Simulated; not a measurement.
# How long does CCSD(T) take for TlH2?

TlH2 has 3 atoms, and is taken here with a charge of −1 and with spin multiplicity 5, which need not be its ground state. A run at the CCSD(T)/def2-TZVPPD level (90 basis functions) finished in 1.9 s, on 4 threads of an Arm Neoverse V2, building on an earlier run. Every run below took under ten seconds.

Neighbour distances: Tl–H 1.81 Å. No bond of normal length joins TlH and H, which come within 3.24 Å. Single points, computed with an electronic-structure code. Settings: unrestricted; no search from other starts; core potential; started from an earlier run. Hardware for each run: 4 threads of an Arm Neoverse V2.

| Method | Basis | Energy (hartree) | Correlation energy (hartree) | Wall time | Notes |
| --- | --- | --- | --- | --- | --- |
| PBE-D4 | def2-TZVPD (74 functions) | −173.56217 | – | 0.50 s |  |
| r²SCAN-D4 | def2-TZVPD (74 functions) | −173.61344 | – | 1.1 s |  |
| B3LYP-D4 | def2-TZVPD (74 functions) | −173.59752 | – | 0.50 s |  |
| ωB97M-V | def2-TZVPD (74 functions) | −173.42933 | – | 2.0 s |  |
| ωB97X-V | def2-TZVPD (74 functions) | −173.48176 | – | 1.9 s |  |
| B2PLYP | def2-TZVPD (74 functions) | −173.29114 | – | 0.75 s | 4 frozen orbitals |
| MP2 | def2-TZVPD (74 functions) | −172.87030 | −0.35460 | 0.35 s | 4 frozen orbitals |
| RPA@PBE | def2-TZVPD (74 functions) | −172.99176 | −0.49865 | 0.75 s | 4 frozen orbitals |
| CCSD(T) | def2-TZVPPD (90 functions) | −172.86751 | −0.35154 | 1.9 s | 4 frozen orbitals |

No ratio to PBE-D4/def2-TZVPD is drawn for the higher levels, because of different settings or a start from an earlier run. The highest filled level lies above zero in at least one run, where the extra charge is then held only by the finite basis.

The CCSD(T)/def2-TZVPPD run was launched with `dft run in.yaml --threads 4 --pin off --events-out ev --progress --plain --max-ram 3916MiB`.

Times are wall-clock times, each measured once on a host shared with other jobs, which makes it rough. The program was a development build of December 2026, and later builds may differ in speed. The results hold for the settings shown, and need not be converged.
